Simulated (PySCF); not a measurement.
# How long does PBE0 take for CH4O3S?

CH4O3S has 9 atoms, and is taken here as neutral and with spin multiplicity 1. A run at the PBE0-D3(BJ)/ma-def2-TZVP level (205 basis functions) needed 15 s in PySCF, on 1 thread of an Arm Neoverse N1. Every run below took under a minute.

Neighbour distances: S–O 1.51 Å, C–S 1.81 Å, O–H 0.97 Å, C–H 1.10 Å. No bond of normal length joins CH3O2S and HO, which come within 2.31 Å. Single points, run with PySCF 2.14.0 (with in-house routines). Settings: ma-def2-TZVP (205 functions); density fitting. Each one ran with 1 thread of an Arm Neoverse N1.
- r²SCAN-D3(BJ): 53 s; energy −664.24902 hartree, HOMO–LUMO gap 1.95 eV, dipole 1.67 D
- PBE0-D3(BJ): 15 s; energy −663.96499 hartree, HOMO–LUMO gap 4.12 eV, dipole 1.71 D

No ratio is drawn from the two times, since the runs differ in settings.

Each time is the wall time of a single run on a host shared with other jobs, which makes it rough. The results hold for the settings shown, and need not be converged.
